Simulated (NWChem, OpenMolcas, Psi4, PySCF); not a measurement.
# The cost of calculations on ZnH2S

ZnH2S (SMILES [SH][ZnH]) has 4 atoms, and is taken here as neutral and with spin multiplicity 1.

Neighbour distances: Zn–S 2.17 Å, Zn–H 1.53 Å, S–H 1.34 Å. Single points, computed with Psi4 1.11.

| Method | Basis | Energy (hartree) | Correlation energy (hartree) | HOMO–LUMO gap (eV) | Dipole (D) | Wall time | Hardware | Notes |
| --- | --- | --- | --- | --- | --- | --- | --- | --- |
| PBE | def2-SVPD (77 functions) | −2177.98749 | – | 4.68 | 1.18 | 11 s | 1 thread, Intel Xeon Platinum 8259CL (Cascade Lake) |  |
| r²SCAN | def2-SVPD (77 functions) | −2178.39812 | – | 5.31 | 1.24 | 27 s | 1 thread, Intel Xeon Platinum 8259CL (Cascade Lake) |  |
| HF | 3-21G (44 functions) | −2165.70605 | – | 11.45 | 2.25 | 3.3 s | 1 thread, Intel Xeon Platinum 8259CL (Cascade Lake) |  |
| B3LYP | def2-SVPD (77 functions) | −2178.50702 | – | 6.04 | 1.22 | 16 s | 1 thread, Intel Xeon Platinum 8259CL (Cascade Lake) | also forces |
| HSE06 | def2-SVPD (77 functions) | −2178.06718 | – | 5.79 | 1.26 | 55 s | 1 thread, Intel Xeon Platinum 8259CL (Cascade Lake) | also forces |
| TPSSh | def2-SVPD (77 functions) | −2178.45031 | – | 5.69 | 1.23 | 41 s | 1 thread, Intel Xeon Platinum 8259CL (Cascade Lake) |  |
| MP2 | pcseg-2 (118 functions) | −2202.95855 | −0.95455 | – | – | 20 s | 1 thread, Intel Xeon Platinum 8488C (Sapphire Rapids) | no frozen orbitals; ZORA; density fitting for correlation |
| CCSD(T) | def2-SVPD (77 functions) | −2176.70279 | −0.54315 | – | – | 26 s | 1 thread, Intel Xeon Platinum 8375C (Ice Lake) | 10 frozen orbitals |

No ratio to PBE/def2-SVPD is drawn for the higher levels, because of different hardware or settings or possibly different loads on the hosts.

The geometry is the same as above. Single points, computed with NWChem 7.3.0.

| Method | Basis | Energy (hartree) | Correlation energy (hartree) | Dipole (D) | Hardware | Notes |
| --- | --- | --- | --- | --- | --- | --- |
| SVWN5 | def2-SVP (59 functions) | −2174.13838 | – | – | 1 thread, Intel Xeon 6975P-C (Granite Rapids) |  |
| TPSS-D2 | 3-21G | −2167.93418 | – | – | 1 thread, Intel Xeon Platinum 8488C (Sapphire Rapids) |  |
| TPSSh | def2-QZVP (214 functions) | −2178.89045 | – | 1.13 | 1 thread, AMD EPYC 9R45 (Zen 5) |  |
| MP2 | def2-SVP (59 functions) | −2176.65018 | −0.50533 | – | 1 thread, Intel Xeon Platinum 8488C (Sapphire Rapids) | 10 frozen orbitals |

No ratio to SVWN5/def2-SVP is drawn for TPSS-D2/3-21G, TPSSh/def2-QZVP or MP2/def2-SVP, since the runs differ in hardware and settings.

The geometry is the same as above. Single points, run with PySCF 2.14.0. Each run used 1 thread of an Intel Xeon at 2.7 GHz.

| Method | Basis | Energy (hartree) | Correlation energy (hartree) | HOMO–LUMO gap (eV) | Dipole (D) | Notes |
| --- | --- | --- | --- | --- | --- | --- |
| HF | def2-SVP (59 functions) | −2176.14484 | – | 12.16 | 1.66 | also forces |
| PBE0 | def2-SVP (59 functions) | −2178.03080 | – | 7.08 | 1.50 | also forces |
| MP2 | def2-SVP (59 functions) | −2176.65018 | −0.50533 | – | – | 10 frozen orbitals; also forces |
| CCSD | def2-TZVP (97 functions) | −2177.32266 | −0.79249 | – | – | 10 frozen orbitals |

The geometry is the same as above. Single points, computed with OpenMolcas 26.06. Hardware for each run: 1 thread of an Arm Neoverse V1.

| Method | Basis | Energy (hartree) | Correlation energy (hartree) | HOMO–LUMO gap (eV) | Dipole (D) | Notes |
| --- | --- | --- | --- | --- | --- | --- |
| HF | def2-SVP (59 functions) | −2176.14484 | – | 12.16 | 1.66 | also forces |
| PBE0 | def2-SVP (59 functions) | −2178.03079 | – | 7.08 | 1.50 | also forces |
| MP2 | def2-SVP (59 functions) | −2176.65018 | −0.50533 | – | – | 10 frozen orbitals |
| CCSD | def2-TZVP (97 functions) | −2177.32266 | −0.79249 | – | – | 10 frozen orbitals; Cholesky decomposition |

The CCSD/def2-TZVP (PySCF) run was launched with `OMP_NUM_THREADS=1 python run.py`.

Times are wall-clock times, each measured once on a shared host, where other jobs can slow it. Results belong to these settings; their convergence is not shown here.
